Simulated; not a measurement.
# How long does CCSD(T) take for C2H10SiSn?

C2H10SiSn (SMILES C[SiH2][SnH2][CH3]) has 14 atoms, and is taken here as neutral and with spin multiplicity 1. A run at the CCSD(T)/def2-TZVPP level (294 basis functions) needed 4.1 s, on one NVIDIA H100 GPU and 2 threads of an AMD EPYC 7R13 (Zen 3). Every run below took under ten seconds.

Neighbour distances include: Sn–Si 2.57 Å, Sn–C 2.15 Å, Si–C 1.88 Å, Sn–H 1.71 to 1.72 Å. Single points, computed with an electronic-structure code. Settings: core potential. Hardware for each run: one NVIDIA H100 GPU and 2 threads of an AMD EPYC 7R13 (Zen 3).

| Method | Basis | Energy (hartree) | Correlation energy (hartree) | HOMO–LUMO gap (eV) | Dipole (D) | Wall time | Notes |
| --- | --- | --- | --- | --- | --- | --- | --- |
| PBE-D4 | def2-TZVPP (294 functions) | −585.78463 | – | 5.62 | 1.31 | 2.1 s | also forces |
| r²SCAN-D4 | def2-TZVPP (294 functions) | −586.06092 | – | 6.22 | 1.33 | 2.2 s | also forces |
| B3LYP-D4 | def2-TZVPP (294 functions) | −586.18301 | – | 7.00 | 1.26 | 2.1 s | also forces |
| PBE0-D4 | def2-TZVPP (294 functions) | −585.84632 | – | 7.41 | – | 2.4 s |  |
| ωB97X-V | def2-TZVPP (294 functions) | −585.97445 | – | 11.39 | – | 2.3 s |  |
| B2PLYP | def2-TZVPP (294 functions) | −585.64021 | – | – | – | 2.6 s | 11 frozen orbitals |
| MP2 | def2-QZVPP (566 functions) | −584.96611 | −1.07347 | – | – | 3.7 s | 11 frozen orbitals |
| CCSD(T) | def2-TZVPP (294 functions) | −584.78904 | −0.91106 | – | – | 4.1 s | 11 frozen orbitals |

No ratio to PBE-D4/def2-TZVPP is drawn for the higher levels, because of different settings or a GPU on a shared host.

The CCSD(T)/def2-TZVPP run was launched with `dft run in.yaml --threads 2 --pin off --events-out ev --progress --plain --max-ram 22528MiB --backend cuda --devices 0, --max-vram 18GiB`.

Each time is the wall time of a single run on a host shared with other jobs, which makes it rough. Other jobs may have used the GPU too. The program was a development build of December 2026, and later builds may differ in speed. Unless noted, its times include a search for a lower state from other starts. The results hold for the settings shown, and need not be converged.
